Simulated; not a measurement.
# What r²SCAN and PBE0 cost for AlGeSiH3F

AlGeSiH3F has 7 atoms, and is taken here with a charge of +1 and with spin multiplicity 3, which need not be its ground state. A run at the PBE0/def2-TZVPD level (207 basis functions) took 22 s, on 1 thread of an Intel Xeon 6975P-C (Granite Rapids).

Neighbour distances: Ge–Si 2.40 Å, Al–Ge 2.60 Å, Al–F 1.65 Å, Si–H 1.49 to 1.67 Å. Single point, run with an electronic-structure code. Settings: def2-TZVPD (207 functions); unrestricted. PBE0 took 22 s on 1 thread of an Intel Xeon 6975P-C (Granite Rapids). Result: energy −2709.71928 hartree.

Another geometry was used too. Neighbour distances: Ge–Si 2.51 Å, Al–Ge 2.49 Å, Al–F 1.63 Å, Si–H 1.47 to 1.48 Å. Single point, run with an electronic-structure code. Settings: def2-SVP (97 functions); unrestricted; no search from other starts. r²SCAN-D4 took 3.9 s on 1 thread of an Intel Xeon 6975P-C (Granite Rapids). Result: energy −2709.69402 hartree.

The PBE0/def2-TZVPD run was launched with `dft run input.yaml --threads 1 --pin off --max-ram 2610MiB --events-out events.jsonl --progress --plain --runs-dir runs`.

Times are wall-clock times, each measured once on a shared host, where other jobs can slow it. The program was a development build of December 2026, and later builds may differ in speed. Unless noted, its times include a search for a lower state from other starts. Results belong to these settings; their convergence is not shown here.
